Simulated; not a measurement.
# C5H8SSe at 3 levels of theory: results, times and hardware

C5H8SSe (SMILES CC1C[Se]C=CS1) has 15 atoms, and is taken here as neutral and with spin multiplicity 1. A run at the CCSD(T)/def2-SVP level (160 basis functions) took 64 s, on 4 threads of an Arm Neoverse V1. Every run below took under five minutes.

Neighbour distances: C–Se 1.90 to 1.97 Å, C–S 1.76 to 1.84 Å, C–C 1.34 to 1.53 Å, C–H 1.09 to 1.10 Å. Single points, computed with an electronic-structure code. Each run used 4 threads of an Arm Neoverse V1.

| Method | Basis | Energy (hartree) | Correlation energy (hartree) | Wall time | Notes |
| --- | --- | --- | --- | --- | --- |
| MP2 | def2-TZVPP (357 functions) | −2992.71068 | −1.28565 | 16 s | 19 frozen orbitals |
| CCSD(T) | def2-SVP (160 functions) | −2991.92915 | −1.15589 | 64 s | 19 frozen orbitals |

No ratio is drawn from the two times, since the runs differ in settings.

Another geometry was used too. Neighbour distances: C–Se 1.89 to 1.97 Å, C–S 1.75 to 1.84 Å, C–C 1.33 to 1.52 Å, C–H 1.08 to 1.09 Å. Single point, computed with an electronic-structure code. Settings: def2-SVP (160 functions); no search from other starts. r²SCAN-D4 took 3.0 s on 4 threads of an Arm Neoverse V1. Result: energy −2994.36479 hartree.

The CCSD(T)/def2-SVP run was launched with `dft run input.yaml --threads 4 --pin off --max-ram 7830MiB --events-out events.jsonl --progress --plain --runs-dir runs`.

Each time is the wall time of a single run on a host shared with other jobs, which makes it rough. The times of the program are those of a development build of December 2026. Unless noted, its times include a search for a lower state from other starts. Results belong to these settings; their convergence is not shown here.
